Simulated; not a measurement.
# What r²SCAN and CCSD(T) cost for C6H3BrN2

C6H3BrN2 (SMILES C#Cc1cncnc1Br) has 12 atoms, and is taken here as neutral and with spin multiplicity 1. A run at the CCSD(T)/def2-SVP level (159 basis functions) took 75 s, on 2 threads of an Intel Xeon Platinum 8488C (Sapphire Rapids).

Neighbour distances: C–Br 1.90 Å, C–N 1.32 to 1.34 Å, C–C 1.23 to 1.42 Å, C–H 1.08 to 1.10 Å. Single points, run with an electronic-structure code. Each one ran with 2 threads of an Intel Xeon Platinum 8488C (Sapphire Rapids).

| Method | Basis | Energy (hartree) | Correlation energy (hartree) | Wall time | Notes |
| --- | --- | --- | --- | --- | --- |
| MP2 | def2-TZVPP (338 functions) | −2911.88905 | −1.58216 | 23 s | 17 frozen orbitals |
| CCSD(T) | def2-SVP (159 functions) | −2911.00211 | −1.39056 | 75 s | 17 frozen orbitals |

No cost ratio is given, since the runs differ in settings.

Another geometry was used too. Neighbour distances: C–Br 1.90 Å, C–N 1.31 to 1.32 Å, C–C 1.20 to 1.41 Å, C–H 1.05 to 1.08 Å. Single point, computed with an electronic-structure code. Settings: def2-SVP (159 functions); no search from other starts. r²SCAN-D4 took 3.3 s on 2 threads of an Intel Xeon Platinum 8488C (Sapphire Rapids). Result: energy −2913.26134 hartree, HOMO–LUMO gap 3.82 eV.

The CCSD(T)/def2-SVP run was launched with `dft run input.yaml --threads 2 --pin off --max-ram 5220MiB --events-out events.jsonl --progress --plain --runs-dir runs`.

Each time is the wall time of a single run on a host shared with other jobs, which makes it rough. The program was a development build of December 2026, and later builds may differ in speed. Unless noted, its times include a search for a lower state from other starts. The results hold for the settings shown, and need not be converged.
